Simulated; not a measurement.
# What PBE and CCSD(T) cost for CH3AlN

CH3AlN has 6 atoms, and is taken here with a charge of −1 and with spin multiplicity 1. A run at the CCSD(T)/def2-TZVPPD level (173 basis functions) took 18 s, on 2 threads of an Arm Neoverse V2. Every run below took under a minute.

Neighbour distances: Al–N 1.68 Å, C–N 1.40 Å, C–H 1.11 Å. Single points, run with an electronic-structure code. Settings: def2-TZVPPD (173 functions). Hardware for each run: 2 threads of an Arm Neoverse V2.
- PBE-D4: 1.4 s; energy −336.89261 hartree
- r²SCAN-D4: 2.7 s; energy −337.05664 hartree
- B3LYP-D4: 2.0 s; energy −337.17623 hartree
- PBE0-D4: 1.6 s; energy −336.91327 hartree, HOMO–LUMO gap 4.44 eV
- ωB97M-V: 6.5 s; energy −337.08037 hartree
- CCSD(T) (7 frozen orbitals): 18 s; energy −336.51023 hartree, correlation energy −0.51679 hartree

On like hardware and at like settings, r²SCAN-D4 took about 1.9 times as long as PBE-D4, ωB97M-V about 4.7 times and CCSD(T) about 13 times.

The CCSD(T) run was launched with `dft run in.yaml --threads 2 --pin off --events-out ev --progress --plain --max-ram 4352MiB`.

Each time is the wall time of a single run on a shared host, where other jobs can slow it. The program was a development build of December 2026, and later builds may differ in speed. Unless noted, its times include a search for a lower state from other starts. The results hold for the settings shown, and need not be converged.
